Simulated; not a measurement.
# Hf31TiO64: results and run times by method

The system is a supercell of composition Hf31TiO64. A relaxation of the atoms at the HSE06 level (96 atoms, 1×1×1 shifted k mesh) took 3.2 min, on one NVIDIA GB300 GPU and 8 threads of an Arm Neoverse V2. Every run below took under five minutes.

Starting cell: 96 atoms, edges of 10.192, 10.353 and 10.541 Å, angles of 90°, 99.6° and 90°, 11.42 Å³ per atom. Relaxation of the atoms, run with an electronic-structure code. Further output: populations and analysis of states. Settings: plane waves to 420 eV with PAW; a 1×1×1 shifted k mesh; no spin polarisation; symmetry off. HSE06 took 3.2 min on one NVIDIA GB300 GPU and 8 threads of an Arm Neoverse V2. Result: gap 4.81 eV.

Starting cell: 96 atoms, edges of 10.192, 10.353 and 10.541 Å, angles of 90°, 99.6° and 90°, 11.42 Å³ per atom. Its atoms' positions may differ from those above. Relaxation of the atoms, computed with an electronic-structure code. Further output: populations. Settings: plane waves to 420 eV with PAW; a 1×1×1 shifted k mesh; no spin polarisation; symmetry off. PBEsol took 14 s on one NVIDIA GB300 GPU and 8 threads of an Arm Neoverse V2. Result: gap 3.06 eV.

The HSE06 run was launched with `dft run in.yaml --threads 8 --pin off --max-ram 118750MiB --runs-dir r --events-out ev --progress --plain --backend cuda --devices 0,`.

Each time is the wall time of a single run on a host shared with other jobs, which makes it rough. Other jobs may have used the GPU too. The times of the program are those of a development build of December 2026. Gaps lie between the cell's highest filled and lowest empty level on the k mesh. Results belong to these settings; their convergence is not shown here.
